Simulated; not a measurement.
# The cost of calculations on C2H7BZn

C2H7BZn has 11 atoms, and is taken here as neutral and with spin multiplicity 1. A run at the r²SCAN-D4/def2-SVP level (108 basis functions) took 2.3 s, on 2 threads of an Arm Neoverse V1. Every run below took under ten seconds.

Neighbour distances: C–C 1.53 Å, B–C 1.55 Å, C–H 1.09 to 1.15 Å, B–H 1.17 Å. No bond of normal length joins C2H7B and Zn, which come within 1.93 Å. Single points, computed with an electronic-structure code. Each one ran with 2 threads of an Arm Neoverse V1.

| Method | Basis | Energy (hartree) | Wall time | Notes |
| --- | --- | --- | --- | --- |
| r²SCAN-D4 | def2-SVP (108 functions) | −1884.19204 | 2.3 s | no search from other starts |
| HF | STO-3G (40 functions) | −1860.40272 | 1.1 s |  |

No cost ratio is given, since the runs differ in settings.

The r²SCAN-D4/def2-SVP run was launched with `dft run input.yaml --threads 2 --pin off --max-ram 4350MiB --events-out events.jsonl --progress --plain --runs-dir runs`.

Times are wall-clock times, each measured once on a host shared with other jobs, which makes it rough. The times of the program are those of a development build of December 2026. Unless noted, its times include a search for a lower state from other starts. Results belong to these settings; their convergence is not shown here.
